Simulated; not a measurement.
GeSiH3F3 at 11 levels of theory: results, times and hardware

GeSiH3F3 (SMILES [F][Ge]([F])([F])[SiH3]) has 8 atoms, and is taken here as neutral and with spin multiplicity 1. A run at the CCSD(T)/def2-TZVPP level (225 basis functions) took 2.9 min, on 4 threads of an Arm Neoverse V1. Every run below took under five minutes.

Neighbour distances: Ge–Si 2.38 Å, Ge–F 1.72 Å, Si–H 1.48 Å. Single points, computed with an electronic-structure code. Each one ran with 4 threads of an Arm Neoverse V1.

Method     Basis                       Energy (hartree)  Correlation energy (hartree)  HOMO–LUMO gap (eV)  Dipole (D)  Wall time  Notes
LDA        def2-TZVPP (225 functions)  −2661.86230       –                             6.47                –           1.1 s
revPBE-D4  def2-TZVPP (225 functions)  −2667.78753       –                             6.67                –           1.7 s
B97M-V     def2-TZVPP (225 functions)  −2667.53039       –                             7.35                –           8.0 s
r²SCAN-D4  def2-TZVPP (225 functions)  −2667.94710       –                             7.35                3.99        4.1 s      also forces
HSE06-D4   def2-TZVPP (225 functions)  −2667.41574       –                             8.20                –           3.2 s
PBE0-D4    def2-TZVPP (225 functions)  −2667.43402       –                             8.97                –           3.0 s
ωB97X-V    def2-TZVPP (225 functions)  −2667.76561       –                             13.41               –           7.0 s
PBE-QIDH   def2-TZVPP (225 functions)  −2666.98659       –                             –                   –           4.9 s      17 frozen orbitals
MP2        def2-QZVPP (420 functions)  −2666.17417       −1.46502                      –                   –           17 s       17 frozen orbitals
RPA@PBE    def2-TZVPP (225 functions)  −2666.28183       −1.73147                      –                   –           4.4 s      17 frozen orbitals
CCSD(T)    def2-TZVPP (225 functions)  −2665.81519       −1.17229                      –                   –           2.9 min    17 frozen orbitals

With matching settings and hardware, PBE-QIDH/def2-TZVPP took about 4.7 times as long as LDA/def2-TZVPP, RPA@PBE/def2-TZVPP about 4.2 times and CCSD(T)/def2-TZVPP about 170 times. No ratio to LDA/def2-TZVPP is drawn for r²SCAN-D4/def2-TZVPP or MP2/def2-QZVPP, since the runs differ in settings.

The CCSD(T)/def2-TZVPP run was launched with:
    dft run in.yaml --threads 4 --pin off --events-out ev --progress --plain --max-ram 10444MiB

Each time is the wall time of a single run on a shared host, where other jobs can slow it. The program was a development build of December 2026, and later builds may differ in speed. Unless noted, its times include a search for a lower state from other starts. Results belong to these settings; their convergence is not shown here.
